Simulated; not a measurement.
# Timings for ScRh3: PBE and r²SCAN

The system is a crystal of composition ScRh3. A relaxation of cell and atoms at the r²SCAN level (4 atoms, 12×12×12 k mesh) finished in 91 s, on 1 thread of an Intel Xeon Platinum 8259CL (Cascade Lake).

Starting cell: 4 atoms, space group Pm-3m, edges of 3.925 Å, angles of 90°, 15.12 Å³ per atom. Relaxations of cell and atoms, run with an electronic-structure code. Settings: a 12×12×12 k mesh; no spin polarisation.
- PBE (plane waves to 420 eV with PAW): 42 s on 1 thread of an Arm Neoverse V1; relaxed volume 15.13 Å³/atom, no gap
- r²SCAN (plane waves to 500 eV with PAW): 91 s on 1 thread of an Intel Xeon Platinum 8259CL (Cascade Lake); relaxed volume 14.78 Å³/atom, no gap

No cost ratio is given, since the runs differ in hardware and settings.

The r²SCAN run was launched with `dft run input.yaml --threads 1 --pin off --max-ram 2560MiB --backend cpu --events-out ev --progress --plain --runs-dir out`.

Times are wall-clock times, each measured once on a host shared with other jobs, which makes it rough. The program was a development build of December 2026, and later builds may differ in speed. The results hold for the settings shown, and need not be converged.
